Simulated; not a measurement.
# C2H6BN at 11 levels of theory: results, times and hardware

C2H6BN has 10 atoms, and is taken here as neutral and with spin multiplicity 1. A run at the CCSD(T)/def2-TZVPP level (208 basis functions) needed 18 s, on 8 threads of a virtual AMD Turin. Every run below took under a minute.

Neighbour distances: C–N 1.40 Å, B–N 1.24 Å, B–C 1.54 Å, C–H 1.09 to 1.10 Å. The geometry need not be a minimum. Single points, run with an electronic-structure code. Each run used 8 threads of a virtual AMD Turin.

| Method | Basis | Energy (hartree) | Correlation energy (hartree) | HOMO–LUMO gap (eV) | Wall time | Notes |
| --- | --- | --- | --- | --- | --- | --- |
| BLYP-D4 | def2-TZVPP (208 functions) | −159.44584 | – | – | 1.5 s |  |
| PBE-D4 | def2-TZVPP (208 functions) | −159.28758 | – | – | 1.5 s |  |
| B97M-V | def2-TZVPP (208 functions) | −159.50775 | – | – | 3.1 s |  |
| r²SCAN-D4 | def2-TZVPP (208 functions) | −159.40420 | – | – | 1.8 s |  |
| B3LYP-D4 | def2-TZVPP (208 functions) | −159.52736 | – | – | 1.7 s |  |
| PBE0-D4 | def2-TZVPP (208 functions) | −159.30754 | – | 8.10 | 1.6 s |  |
| ωB97M-V | def2-TZVPP (208 functions) | −159.42374 | – | – | 3.2 s |  |
| B2PLYP | def2-TZVPP (208 functions) | −159.36110 | – | – | 3.0 s | 4 frozen orbitals |
| MP2 | def2-QZVPP (408 functions) | −159.13857 | −0.68915 | – | 7.0 s | 4 frozen orbitals |
| RPA@PBE | def2-TZVPP (208 functions) | −159.47759 | −1.07143 | – | 2.6 s | 4 frozen orbitals |
| CCSD(T) | def2-TZVPP (208 functions) | −159.14953 | −0.70754 | – | 18 s | 4 frozen orbitals |

On like hardware and at like settings, B2PLYP/def2-TZVPP took about 2.0 times as long as BLYP-D4/def2-TZVPP, RPA@PBE/def2-TZVPP about 1.7 times and CCSD(T)/def2-TZVPP about 12 times. No ratio to BLYP-D4/def2-TZVPP is drawn for MP2/def2-QZVPP, since the runs differ in settings.

The CCSD(T)/def2-TZVPP run was launched with `dft run in.yaml --threads 8 --pin off --events-out ev --progress --plain --max-ram 19148MiB`.

Each time is the wall time of a single run on a shared host, where other jobs can slow it. The times of the program are those of a development build of December 2026. Unless noted, its times include a search for a lower state from other starts. The results hold for the settings shown, and need not be converged.
